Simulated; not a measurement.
How long does CCSD(T) take for CHFOSi?

CHFOSi (SMILES O[Si]#CF) has 5 atoms, and is taken here as neutral and with spin multiplicity 1. A run at the CCSD(T)/def2-TZVPP level (149 basis functions) took 2.0 min, on 4 threads of an Arm Neoverse N1. Every run below took under five minutes.

Neighbour distances: Si–O 1.58 Å, Si–C 1.76 Å, C–F 1.37 Å, O–H 0.94 Å. The geometry need not be a minimum. Single points with forces, run with an electronic-structure code. Settings: def2-TZVPP (149 functions). Each one ran with 4 threads of an Arm Neoverse N1.

Method     Energy (hartree)  Correlation energy (hartree)  HOMO–LUMO gap (eV)  Dipole (D)  Wall time  Notes
PBE-D4     −502.86214        –                             –                   3.97        1.4 s
B97M-V     −503.08307        –                             –                   4.16        4.7 s
r²SCAN-D4  −503.08984        –                             –                   4.18        2.8 s
BHLYP-D4   −503.10312        –                             –                   4.62        2.2 s
PBE0-D4    −502.86715        –                             3.47                4.32        1.9 s
ωB97M-V    −503.13283        –                             –                   4.45        7.0 s
CCSD(T)    −502.41087        −0.81370                      –                   –           2.0 min    8 frozen orbitals

On like hardware and at like settings, r²SCAN-D4 took about 2.0 times as long as PBE-D4, ωB97M-V about 5.0 times and CCSD(T) about 84 times.

The CCSD(T) run was launched with:
    dft run in.yaml --threads 4 --pin off --events-out ev --progress --plain --max-ram 5222MiB

Each time is the wall time of a single run on a shared host, where other jobs can slow it. The program was a development build of December 2026, and later builds may differ in speed. Unless noted, its times include a search for a lower state from other starts. Results belong to these settings; their convergence is not shown here.
